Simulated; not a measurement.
# How long does CCSD(T) take for CH8AlNO3?

CH8AlNO3 (SMILES C[NH2+][Al-]([OH])([OH])[OH]) has 14 atoms, and is taken here as neutral and with spin multiplicity 1. A run at the CCSD(T)/def2-TZVPP level (309 basis functions) took 11 min, on 4 threads of an Intel Xeon Platinum 8488C (Sapphire Rapids).

Neighbour distances include: Al–O 1.72 Å, Al–N 2.00 Å, C–N 1.47 Å, O–H 0.95 Å. Single points, run with an electronic-structure code. Each run used 4 threads of an Intel Xeon Platinum 8488C (Sapphire Rapids).

| Method | Basis | Energy (hartree) | Correlation energy (hartree) | HOMO–LUMO gap (eV) | Dipole (D) | Wall time | Notes |
| --- | --- | --- | --- | --- | --- | --- | --- |
| LDA | def2-TZVPP (309 functions) | −562.62950 | – | 5.60 | – | 1.6 s |  |
| BLYP-D4 | def2-TZVPP (309 functions) | −566.08662 | – | 5.42 | – | 2.3 s |  |
| B97M-V | def2-TZVPP (309 functions) | −566.00630 | – | 6.17 | – | 7.0 s |  |
| r²SCAN-D4 | def2-TZVPP (309 functions) | −565.95853 | – | 6.57 | 3.28 | 4.2 s | also forces |
| HSE06-D4 | def2-TZVPP (309 functions) | −565.65926 | – | 7.29 | – | 3.6 s |  |
| LC-ωPBE | def2-TZVPP (309 functions) | −565.88255 | – | 13.06 | – | 2.7 s |  |
| PBE0-D4 | def2-TZVPP (309 functions) | −565.68167 | – | 8.07 | – | 3.2 s |  |
| B2PLYP | def2-TZVPP (309 functions) | −565.80927 | – | – | – | 6.0 s | 10 frozen orbitals |
| MP2 | def2-QZVPP (595 functions) | −565.18908 | −1.30767 | – | – | 29 s | 10 frozen orbitals |
| RPA@PBE | def2-TZVPP (309 functions) | −565.69122 | −1.89937 | – | – | 7.0 s | 10 frozen orbitals |
| CCSD(T) | def2-TZVPP (309 functions) | −565.14432 | −1.28680 | – | – | 11 min | 10 frozen orbitals |

On like hardware and at like settings, B2PLYP/def2-TZVPP took about 3.9 times as long as LDA/def2-TZVPP, RPA@PBE/def2-TZVPP about 4.5 times and CCSD(T)/def2-TZVPP about 410 times. No ratio to LDA/def2-TZVPP is drawn for r²SCAN-D4/def2-TZVPP or MP2/def2-QZVPP, since the runs differ in settings.

The CCSD(T)/def2-TZVPP run was launched with `dft run in.yaml --threads 4 --pin off --events-out ev --progress --plain --max-ram 11315MiB`.

Times are wall-clock times, each measured once on a host shared with other jobs, which makes it rough. The program was a development build of December 2026, and later builds may differ in speed. Unless noted, its times include a search for a lower state from other starts. The results hold for the settings shown, and need not be converged.
